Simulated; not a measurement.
# The cost of calculations on Ca5Au2

The system is a crystal of composition Ca5Au2. A relaxation of cell and atoms at the r²SCAN level (14 atoms, 6×6×6 k mesh) needed 37 min, on 1 thread of an Arm Neoverse V2.

Starting cell: 14 atoms, space group C2/c, edges of 9.090, 9.090 and 7.746 Å, angles of 96.7°, 96.7° and 44°, 31.50 Å³ per atom. Relaxations of cell and atoms, computed with an electronic-structure code. Settings: a 6×6×6 k mesh; no spin polarisation.

| Method | Basis | Relaxed volume (Å³/atom) | Gap (eV) | Wall time | Hardware |
| --- | --- | --- | --- | --- | --- |
| PBE | PAW, 420 eV | 32.06 | none | 4.0 min | 4 threads, Intel Xeon Platinum 8375C (Ice Lake) |
| r²SCAN | PAW, 500 eV | 31.70 | none | 37 min | 1 thread, Arm Neoverse V2 |

No ratio is drawn from the two times, since the runs differ in hardware and settings.

The r²SCAN run was launched with `dft run input.yaml --threads 1 --pin off --max-ram 3072MiB --backend cpu --events-out ev --progress --plain --runs-dir out`.

Each time is the wall time of a single run on a host shared with other jobs, which makes it rough. The times of the program are those of a development build of December 2026. The results hold for the settings shown, and need not be converged.
